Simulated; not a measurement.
# The cost of calculations on CH7AlN

CH7AlN has 10 atoms, and is taken here as neutral and with spin multiplicity 2. A geometry optimisation at the PBE0-D4/6-31G* level (63 basis functions) finished in 25 s, on 1 thread of an Arm Neoverse V2. Every run below took under a minute.

Neighbour distances at the start include: Al–N 1.79 Å, Al–C 1.98 Å, N–H 1.01 Å, C–H 1.10 Å. No bond of normal length joins CH5AlN and H2, which come within 2.76 Å. Geometry optimisation, run with an electronic-structure code. Settings: 6-31G* (63 functions); unrestricted. PBE0-D4 took 25 s on 1 thread of an Arm Neoverse V2. Result: energy −339.21034 hartree, dipole 0.97 D.

Neighbour distances at the start include: Al–N 1.81 Å, Al–C 2.00 Å, N–H 1.02 to 1.03 Å, C–H 1.10 to 1.11 Å. No bond of normal length joins CH5AlN and H2, which come within 2.76 Å. Geometry optimisation, run with an electronic-structure code. Settings: 6-31G* (63 functions); unrestricted. PBE took 27 s on 1 thread of an Intel Xeon Platinum 8581C (Emerald Rapids). Result: energy −339.16744 hartree, dipole 1.11 D.

The PBE0-D4 run was launched with `dft run input.yaml --threads 1 --pin off --max-ram 2048MiB --backend cpu --events-out ev --progress --plain --runs-dir out`.

Times are wall-clock times, each measured once on a shared host, where other jobs can slow it. The program was a development build of December 2026, and later builds may differ in speed. Unless noted, its times include a search for a lower state from other starts. Results belong to these settings; their convergence is not shown here.
